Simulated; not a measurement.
How long does HSE06 take for HfSiO4?

The system is a crystal of composition HfSiO4. A run at the HSE06 level (12 atoms, 4×4×4 k mesh) took 2.5 min, on one NVIDIA H100 GPU and 2 threads of an AMD EPYC 7R13 (Zen 3). Every run below took under five minutes.

Cell: 12 atoms, space group Pc, edges of 4.658, 4.856 and 5.210 Å, angles of 90°, 96.3° and 90°, 9.76 Å³ per atom. Single points with forces, stress and bands on a path, run with an electronic-structure code. Settings: no spin polarisation. Hardware for each run: one NVIDIA H100 GPU and 2 threads of an AMD EPYC 7R13 (Zen 3).

Method  Basis        k mesh  Gap (eV)  Pressure (GPa)  Largest force (eV/Å)  Wall time
PBE     PAW, 420 eV  6×6×6   4.26      7.0             0.229                 17 s
r²SCAN  PAW, 500 eV  6×6×6   4.83      0.0             0.003                 19 s
HSE06   PAW, 420 eV  4×4×4   6.02      −0.6            0.097                 2.5 min
PBE0    PAW, 420 eV  4×4×4   6.79      −0.6            0.103                 2.0 min

No ratio to PBE is drawn for r²SCAN, HSE06 or PBE0, since the runs differ in settings.

Starting cell: 12 atoms, space group Pc, edges of 4.702, 4.893 and 5.262 Å, angles of 90°, 96.5° and 90°, 10.02 Å³ per atom. Relaxation of cell and atoms, computed with an electronic-structure code. Settings: plane waves to 500 eV with PAW; a 6×6×4 k mesh; no spin polarisation. r²SCAN took 42 s on one NVIDIA H100 GPU and 2 threads of an AMD EPYC 7R13 (Zen 3). Result: relaxed volume 9.76 Å³/atom, gap 4.83 eV.

Times are wall-clock times, each measured once on a shared host, where other jobs can slow it. Other jobs may have used the GPU too. The program was a development build of December 2026, and later builds may differ in speed. Gaps are read on the k mesh, which can miss the band edges. The results hold for the settings shown, and need not be converged.
